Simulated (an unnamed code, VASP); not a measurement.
# What HSE06 cost for Na4Lu4N4F4

The system is an interface cell of composition Na4Lu4N4F4. A run at the HSE06 level (16 atoms, 6×6×1 k mesh) finished in 20 s in the unnamed code, on one NVIDIA H100 GPU and 2 threads of an AMD EPYC 7R13 (Zen 3).

Cell: 16 atoms, edges of 3.273, 3.273 and 18.723 Å, angles of 90°. Single point, computed with the unnamed code. Settings: plane waves to 420 eV with PAW (an earlier set); a 6×6×1 k mesh; no spin polarisation. HSE06 took 20 s on one NVIDIA H100 GPU and 2 threads of an AMD EPYC 7R13 (Zen 3). Result: gap 0.91 eV.

The cell is the same as above. Single point with forces and stress, computed with VASP 6.6.1. Settings: plane waves to 520 eV with PAW (F, Lu, N, Na_pv); an 8×8×2 k mesh; no spin polarisation. PBEsol result: no gap, largest force 0.031 eV/Å.

Each time is the wall time of a single run on a shared host, where other jobs can slow it. Other jobs may have used the GPU too. The unnamed code was a development build of December 2026, and later builds may differ in speed. Gaps lie between the cell's highest filled and lowest empty level on the k mesh. The results hold for the settings shown, and need not be converged.
